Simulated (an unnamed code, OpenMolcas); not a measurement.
# TcO4: results and run times by method

TcO4 has 5 atoms, and is taken here with a charge of −2 and with spin multiplicity 2. A run at the ωB97/def2-TZVPP level (180 basis functions) finished in 36 s in the unnamed code, on 4 threads of an Arm Neoverse V2.

Neighbour distances: Tc–O 1.72 Å. Single point with forces, run with the unnamed code. Settings: def2-TZVPP (180 functions); unrestricted; no search from other starts; core potential. ωB97 took 36 s on 4 threads of an Arm Neoverse V2. Result: energy −381.78125 hartree.

Another geometry was used too. Neighbour distances: Tc–O 1.74 Å. Single point, computed with OpenMolcas 26.06. Settings: ANO-R0 (44 functions); restricted open-shell; sfX2C. HF result: energy −4581.40172 hartree.

The ωB97/def2-TZVPP run was launched with `dft run in.yaml --threads 4 --pin off --events-out ev --progress --plain --max-ram 3916MiB`.

Times are wall-clock times, each measured once on a shared host, where other jobs can slow it. The unnamed code was a development build of December 2026, and later builds may differ in speed. Results belong to these settings; their convergence is not shown here.
